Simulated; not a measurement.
The cost of calculations on KMg8Al15O32

The system is a supercell of composition KMg8Al15O32 with a charge of −2 per cell. A run at the HSE06 level (56 atoms, 1×1×1 shifted k mesh) finished in 36 s, on one NVIDIA H100 GPU and 2 threads of an AMD EPYC 7R13 (Zen 3). Every run below took under a minute.

Cell: 56 atoms, edges of 8.106 Å, angles of 90°, 9.51 Å³ per atom. Single point with forces, populations and analysis of states, computed with an electronic-structure code. Settings: plane waves to 420 eV with PAW; a 1×1×1 shifted k mesh; no spin polarisation; symmetry off. HSE06 took 36 s on one NVIDIA H100 GPU and 2 threads of an AMD EPYC 7R13 (Zen 3). Result: gap 7.36 eV, largest force 0.111 eV/Å.

Starting cell: 56 atoms, edges of 8.106 Å, angles of 90°, 9.51 Å³ per atom. Its atoms' positions may differ from those above. Relaxation of the atoms, run with an electronic-structure code. Further output: populations. Settings: plane waves to 420 eV with PAW; a 1×1×1 shifted k mesh; no spin polarisation; symmetry off. PBEsol took 28 s on one NVIDIA H100 GPU and 2 threads of an AMD EPYC 7R13 (Zen 3). Result: gap 5.43 eV.

The HSE06 run was launched with:
    dft run in.yaml --threads 2 --pin off --max-ram 20900MiB --runs-dir r --events-out ev --progress --plain --backend cuda --devices 0, --max-vram 18GiB

Each time is the wall time of a single run on a host shared with other jobs, which makes it rough. Other jobs may have used the GPU too. The program was a development build of December 2026, and later builds may differ in speed. Gaps lie between the cell's highest filled and lowest empty level on the k mesh. The 1×1×1 mesh is coarse, and a denser one would cost more. Results belong to these settings; their convergence is not shown here.
